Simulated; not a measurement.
# How long does r²SCAN take for AlSi2H3Cl?

AlSi2H3Cl has 7 atoms, and is taken here with a charge of −1 and with spin multiplicity 1. A run at the r²SCAN-D4/def2-SVPD level (123 basis functions) took 2.4 s, on 2 threads of an Intel Xeon Platinum 8259CL (Cascade Lake). Every run below took under ten seconds.

Neighbour distances: Al–Cl 2.14 Å, Si–Si 2.21 Å, Al–Si 2.60 to 2.65 Å, Al–H 1.59 to 1.60 Å. No bond of normal length joins AlSi2H2Cl and H, which come within 2.06 Å. Single points, run with an electronic-structure code. Each run used 2 threads of an Intel Xeon Platinum 8259CL (Cascade Lake).
- r²SCAN-D4 (def2-SVPD, 123 functions; no search from other starts): 2.4 s; energy −1282.92409 hartree, HOMO–LUMO gap 1.51 eV
- HF (STO-3G, 39 functions): 0.24 s; energy −1266.28051 hartree

No cost ratio is given, since the runs differ in settings.

The r²SCAN-D4/def2-SVPD run was launched with `dft run input.yaml --threads 2 --pin off --max-ram 4350MiB --events-out events.jsonl --progress --plain --runs-dir runs`.

Each time is the wall time of a single run on a shared host, where other jobs can slow it. The times of the program are those of a development build of December 2026. Unless noted, its times include a search for a lower state from other starts. The results hold for the settings shown, and need not be converged.
